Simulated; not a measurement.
What PBE and CCSD(T) cost for C3H9Al

C3H9Al has 13 atoms, and is taken here as neutral and with spin multiplicity 1. A run at the CCSD(T)/def2-TZVPP level (261 basis functions) finished in 2.0 min, on 4 threads of an Arm Neoverse V2. Every run below took under five minutes.

Neighbour distances: Al–C 2.04 to 2.26 Å, C–C 1.43 Å, Al–H 1.59 Å, C–H 1.08 to 1.10 Å. The geometry comes from a search for a transition state. Single points, run with an electronic-structure code. Each run used 4 threads of an Arm Neoverse V2.

Method     Basis                       Energy (hartree)  Correlation energy (hartree)  HOMO–LUMO gap (eV)  Wall time  Notes
LDA        def2-TZVPP (261 functions)  −359.92667        –                             –                   1.3 s
PBE-D4     def2-TZVPP (261 functions)  −361.83424        –                             –                   2.0 s
B97M-V     def2-TZVPP (261 functions)  −362.09107        –                             –                   9.5 s
r²SCAN-D4  def2-TZVPP (261 functions)  −362.03895        –                             –                   4.4 s
HF         STO-3G (33 functions)       −356.33845        –                             –                   0.10 s
B3LYP-D4   def2-TZVPP (261 functions)  −362.18710        –                             –                   2.6 s
PBE0-D4    def2-TZVPP (261 functions)  −361.87743        –                             5.89                2.8 s
ωB97M-V    def2-TZVPP (261 functions)  −362.03687        –                             –                   8.5 s
B2PLYP     def2-TZVPP (261 functions)  −361.89753        –                             –                   6.0 s      8 frozen orbitals
MP2        def2-QZVPP (511 functions)  −361.40324        −0.67286                      –                   28 s       8 frozen orbitals
RPA@PBE    def2-TZVPP (261 functions)  −361.78865        −1.11865                      –                   6.0 s      8 frozen orbitals
CCSD(T)    def2-TZVPP (261 functions)  −361.42974        −0.71252                      –                   2.0 min    8 frozen orbitals

At the same numerical settings on the same kind of machine, B2PLYP/def2-TZVPP took about 3.0 times as long as PBE-D4/def2-TZVPP, RPA@PBE/def2-TZVPP about 3.0 times and CCSD(T)/def2-TZVPP about 59 times. No ratio to PBE-D4/def2-TZVPP is drawn for MP2/def2-QZVPP, since the runs differ in settings.

The CCSD(T)/def2-TZVPP run was launched with:
    dft run in.yaml --threads 4 --pin off --events-out ev --progress --plain --max-ram 9574MiB

Times are wall-clock times, each measured once on a shared host, where other jobs can slow it. The program was a development build of December 2026, and later builds may differ in speed. Unless noted, its times include a search for a lower state from other starts. The results hold for the settings shown, and need not be converged.
